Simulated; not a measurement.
# NbCo2: results and run times by method

The system is a crystal of composition NbCo2. A relaxation of cell and atoms at the r²SCAN level (6 atoms, 7×7×7 k mesh) finished in 62 s, on 2 threads of an Arm Neoverse V2.

Starting cell: 6 atoms, space group Fd-3m, edges of 4.790 Å, angles of 60°, 12.95 Å³ per atom. Relaxations of cell and atoms, computed with an electronic-structure code. Settings: spin-polarised.

| Method | Basis | k mesh | Relaxed volume (Å³/atom) | Gap (eV) | Net moment (μB) | Wall time | Hardware | Notes |
| --- | --- | --- | --- | --- | --- | --- | --- | --- |
| PBE | PAW, 420 eV | 7×7×7 | 12.70 | none | 0.61 | 29 s | 2 threads, Arm Neoverse V2 |  |
| RPBE | PAW, 420 eV | 7×7×7 | 12.97 | none | 1.28 | 29 s | 2 threads, Arm Neoverse V2 |  |
| r²SCAN | PAW, 500 eV | 7×7×7 | 12.98 | none | 6.68 | 62 s | 2 threads, Arm Neoverse V2 | also fields on a grid |
| r²SCAN | PAW, 500 eV | 10×10×10 | 12.97 | none | 6.62 | 4.2 min | 1 thread, Arm Neoverse V2 | also populations |

No ratio to PBE is drawn for r²SCAN (7×7×7 mesh) or r²SCAN (10×10×10 mesh), since the runs differ in hardware or settings.

The r²SCAN (7×7×7 mesh) run was launched with `dft run input.yaml --threads 2 --pin off --max-ram 5632MiB --backend cpu --events-out ev --progress --plain --runs-dir out`.

Times are wall-clock times, each measured once on a shared host, where other jobs can slow it. The times of the program are those of a development build of December 2026. With spin, its times can include a search for a lower state. Some runs may not have reached the lowest state. Results belong to these settings; their convergence is not shown here.
